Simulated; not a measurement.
# The cost of calculations on WGe

WGe has 2 atoms, and is taken here as neutral and with spin multiplicity 1. A run at the B2PLYP/def2-QZVPP level (170 basis functions) took 46 s, on one NVIDIA H100 GPU and 2 threads of an AMD EPYC 7R13 (Zen 3). Every run below took under five minutes.

Neighbour distances: W–Ge 2.25 Å. Single points, computed with an electronic-structure code. Settings: unrestricted; core potential.

| Method | Basis | Energy (hartree) | Correlation energy (hartree) | Wall time | Hardware | Notes |
| --- | --- | --- | --- | --- | --- | --- |
| PBE | def2-SVP (64 functions) | −2143.39187 | – | 51 s | 1 thread, Arm Neoverse V2 |  |
| r²SCAN | def2-SVP (64 functions) | −2143.68543 | – | 3.5 min | 1 thread, Arm Neoverse V1 |  |
| HF | def2-SVP (64 functions) | −2141.34565 | – | 18 s | 1 thread, Arm Neoverse V2 |  |
| B3LYP | def2-SVP (64 functions) | −2143.72890 | – | 42 s | 1 thread, Arm Neoverse V2 |  |
| r²SCANh | def2-SVP (64 functions) | −2143.65121 | – | 83 s | 1 thread, Arm Neoverse V2 |  |
| ωB97X-V | def2-SVP (64 functions) | −2143.39372 | – | 52 s | 1 thread, Arm Neoverse V2 |  |
| B2PLYP | def2-SVP (64 functions) | −2143.03374 | – | 79 s | 1 thread, Arm Neoverse V2 | 18 frozen orbitals |
| B2PLYP | def2-QZVPP (170 functions) | −2143.36782 | – | 46 s | 1 × NVIDIA H100 + 2 threads, AMD EPYC 7R13 (Zen 3) | 18 frozen orbitals |
| MP2 | def2-SVP (64 functions) | −2141.49690 | −0.15125 | 30 s | 1 thread, Arm Neoverse V2 | 18 frozen orbitals |
| RPA@PBE | def2-SVP (64 functions) | −2141.66617 | −0.38657 | 64 s | 1 thread, Arm Neoverse V2 | 18 frozen orbitals |

No ratio to PBE/def2-SVP is drawn for the higher levels, because of different hardware or settings or searches for a lower state. ⟨S²⟩ of the unrestricted determinant reaches 3.25, against 0.00 for a pure spin state.

The B2PLYP/def2-QZVPP run was launched with `dft run in.yaml --threads 2 --pin off --events-out ev --progress --plain --max-ram 24576MiB --backend cuda --devices 0, --max-vram 18GiB`.

Each time is the wall time of a single run on a host shared with other jobs, which makes it rough. Other jobs may have used the GPU too. The program was a development build of December 2026, and later builds may differ in speed. Unless noted, its times include a search for a lower state from other starts. Results belong to these settings; their convergence is not shown here.
